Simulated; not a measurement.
# What PBE and HSE06 cost for LaYO3

The system is a crystal of composition LaYO3. A run at the HSE06 level (10 atoms, 4×4×2 k mesh) finished in 44 s, on one NVIDIA H100 GPU and 2 threads of an AMD EPYC 7R13 (Zen 3). Every run below took under a minute.

Cell: 10 atoms, space group P2/m, edges of 6.006, 3.818 and 6.569 Å, angles of 90°, 89.3° and 90°, 15.06 Å³ per atom. Single points with forces, stress and bands on a path, computed with an electronic-structure code. Settings: no spin polarisation.

| Method | Basis | k mesh | Gap (eV) | Pressure (GPa) | Largest force (eV/Å) | Wall time | Hardware | Notes |
| --- | --- | --- | --- | --- | --- | --- | --- | --- |
| PBE | PAW, 420 eV | 4×6×4 | 3.74 | 1.7 | 0.052 | 13 s | 2 threads, AMD EPYC 7R13 (Zen 3) |  |
| r²SCAN | PAW, 500 eV | 4×6×4 | 4.19 | 0.0 | 0.004 | 18 s | 2 threads, AMD EPYC 7R13 (Zen 3) |  |
| HSE06 | PAW, 420 eV | 4×4×2 | 5.20 | −1.2 | 0.162 | 44 s | 1 × NVIDIA H100 + 2 threads, AMD EPYC 7R13 (Zen 3) |  |
| PBE0 | PAW, 420 eV | 4×4×2 | 5.95 | −1.1 | 0.150 | 43 s | 1 × NVIDIA H100 + 2 threads, AMD EPYC 7R13 (Zen 3) | also fields on a grid |

No ratio to PBE is drawn for r²SCAN, HSE06 or PBE0, since the runs differ in hardware or settings.

Starting cell: 10 atoms, space group P2/m, edges of 6.063, 3.839 and 6.569 Å, angles of 90°, 89° and 90°, 15.29 Å³ per atom. Relaxation of cell and atoms, computed with an electronic-structure code. Settings: plane waves to 500 eV with PAW; a 4×6×4 k mesh; no spin polarisation. r²SCAN took 56 s on 4 threads of an Intel Xeon Platinum 8488C (Sapphire Rapids). Result: relaxed volume 15.06 Å³/atom, gap 4.19 eV.

The r²SCAN (relaxation) run was launched with `dft run input.yaml --threads 4 --pin off --max-ram 6451MiB --backend cpu --events-out ev --progress --plain --runs-dir out`.

Times are wall-clock times, each measured once on a host shared with other jobs, which makes it rough. Other jobs may have used the GPU too. The program was a development build of December 2026, and later builds may differ in speed. Gaps are read on the k mesh, which can miss the band edges. Results belong to these settings; their convergence is not shown here.
